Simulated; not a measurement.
# What PBE and CCSD(T) cost for CH3ClK

CH3ClK (SMILES CCl.[K+]) has 6 atoms, and is taken here with a charge of +1 and with spin multiplicity 1. A run at the CCSD(T)/def2-TZVPPD level (175 basis functions) needed 36 s, on 2 threads of an Arm Neoverse V1. Every run below took under a minute.

Neighbour distances: C–Cl 1.79 Å, C–H 1.09 Å. No bond of normal length joins K and CH3Cl, which come within 6.10 Å. Single points, computed with an electronic-structure code. Settings: def2-TZVPPD (175 functions). Each run used 2 threads of an Arm Neoverse V1.
- PBE-D4: 2.0 s; energy −1099.42646 hartree
- r²SCAN-D4: 4.4 s; energy −1099.80036 hartree
- B3LYP-D4: 3.4 s; energy −1099.92805 hartree
- PBE0-D4: 2.9 s; energy −1099.52144 hartree, HOMO–LUMO gap 5.37 eV
- ωB97M-V: 11 s; energy −1099.81580 hartree
- CCSD(T) (11 frozen orbitals): 36 s; energy −1098.73818 hartree, correlation energy −0.58577 hartree

At the same numerical settings on the same kind of machine, r²SCAN-D4 took about 2.2 times as long as PBE-D4, ωB97M-V about 5.2 times and CCSD(T) about 18 times.

The CCSD(T) run was launched with `dft run in.yaml --threads 2 --pin off --events-out ev --progress --plain --max-ram 5222MiB`.

Times are wall-clock times, each measured once on a host shared with other jobs, which makes it rough. The program was a development build of December 2026, and later builds may differ in speed. Unless noted, its times include a search for a lower state from other starts. Results belong to these settings; their convergence is not shown here.
